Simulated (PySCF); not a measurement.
# CH6GaNSi at 5 levels of theory: results, times and hardware

CH6GaNSi (SMILES [SiH3]C#[N+][GaH3-]) has 10 atoms, and is taken here as neutral and with spin multiplicity 1. An NMR calculation at the B3LYP/pcSseg-2 level (262 basis functions) finished in 28 s in PySCF, on 1 thread of an Arm Neoverse V1.

Neighbour distances include: Ga–N 2.15 Å, Si–C 1.87 Å, C–N 1.15 Å, Ga–H 1.58 Å. NMR calculations, computed with PySCF 2.14.0 (with in-house routines). Settings: pcSseg-2 (262 functions); density fitting. Hardware for each run: 1 thread of an Arm Neoverse V1.

| Method | Mean C shielding (ppm) | Mean H shielding (ppm) | HOMO–LUMO gap (eV) | Wall time |
| --- | --- | --- | --- | --- |
| KT3 | 64.3 | 27.15 | 3.74 | 36 s |
| PBE | 52.6 | 26.75 | 3.64 | 36 s |
| B3LYP | 50.3 | 27.12 | 5.36 | 28 s |
| PBE0 | 53.4 | 26.95 | 5.76 | 28 s |
| WP04 | 44.6 | 27.91 | 4.77 | 29 s |

On like hardware and at like settings, PBE0 took about 0.79 times as long as PBE. A ratio under one can come from fewer iterations or a quieter host.

Times are wall-clock times, each measured once on a shared host, where other jobs can slow it. The results hold for the settings shown, and need not be converged.
